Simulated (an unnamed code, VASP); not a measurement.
# What r²SCAN cost for Zn2AsP3

The system is a crystal of composition Zn2AsP3. A relaxation of cell and atoms at the r²SCAN+rVV10 level (6 atoms, 6×6×4 k mesh) took 50 min in VASP, with 1 MPI rank on an Intel Xeon 6975P-C (Granite Rapids).

Starting cell: 6 atoms, space group P-6m2, edges of 4.157, 4.157 and 6.425 Å, angles of 90°, 90° and 120°, 16.02 Å³ per atom. Relaxation of cell and atoms, computed with VASP 6.6.1. Settings: plane waves to 600 eV with PAW (As, P, Zn); a 6×6×4 k mesh; no spin polarisation. r²SCAN+rVV10 took 50 min with 1 MPI rank on an Intel Xeon 6975P-C (Granite Rapids). Result: relaxed volume 16.88 Å³/atom, no gap.

The time of r²SCAN+rVV10 includes a first step with PBE, which took 24 s.

Starting cell: 12 atoms, space group P1, edges of 8.385, 4.162 and 6.351 Å, angles of 90.8°, 88.4° and 119.7°, 16.04 Å³ per atom. Relaxation of cell and atoms, computed with the unnamed code. Settings: plane waves to 420 eV with PAW; a 6×6×4 k mesh; no spin polarisation; PBEsol. Result: relaxed volume 17.68 Å³/atom, no gap.

Each step of the r²SCAN+rVV10 run was launched with `mpirun -np 1 vasp_std > vasp.out`.

Times are wall-clock times, each measured once on a shared host, where other jobs can slow it. The unnamed code was a development build of December 2026. The results hold for the settings shown, and need not be converged.
